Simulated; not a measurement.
# CH3NaS: results and run times by method

CH3NaS has 6 atoms, and is taken here as neutral and with spin multiplicity 1. A run at the CCSD(T)/def2-TZVPP level (147 basis functions) needed 24 s, on 2 threads of an Arm Neoverse V1. Every run below took under a minute.

Neighbour distances include: Na–S 2.67 Å, C–S 1.66 Å, Na–C 2.27 Å, Na–H 2.36 Å. Single points, computed with an electronic-structure code. Settings: def2-TZVPP (147 functions). Each one ran with 2 threads of an Arm Neoverse V1.
- PBE-D4: 1.7 s; energy −600.00644 hartree
- r²SCAN-D4: 3.1 s; energy −600.26416 hartree
- B3LYP-D4: 2.5 s; energy −600.39141 hartree
- PBE0-D4: 2.0 s; energy −600.05393 hartree, HOMO–LUMO gap 3.37 eV
- ωB97M-V: 8.0 s; energy −600.28432 hartree
- CCSD(T) (7 frozen orbitals): 24 s; energy −599.53720 hartree, correlation energy −0.58968 hartree

On like hardware and at like settings, r²SCAN-D4 took about 1.8 times as long as PBE-D4, ωB97M-V about 4.7 times and CCSD(T) about 14 times.

The CCSD(T) run was launched with `dft run in.yaml --threads 2 --pin off --events-out ev --progress --plain --max-ram 4352MiB`.

Times are wall-clock times, each measured once on a shared host, where other jobs can slow it. The times of the program are those of a development build of December 2026. Unless noted, its times include a search for a lower state from other starts. Results belong to these settings; their convergence is not shown here.
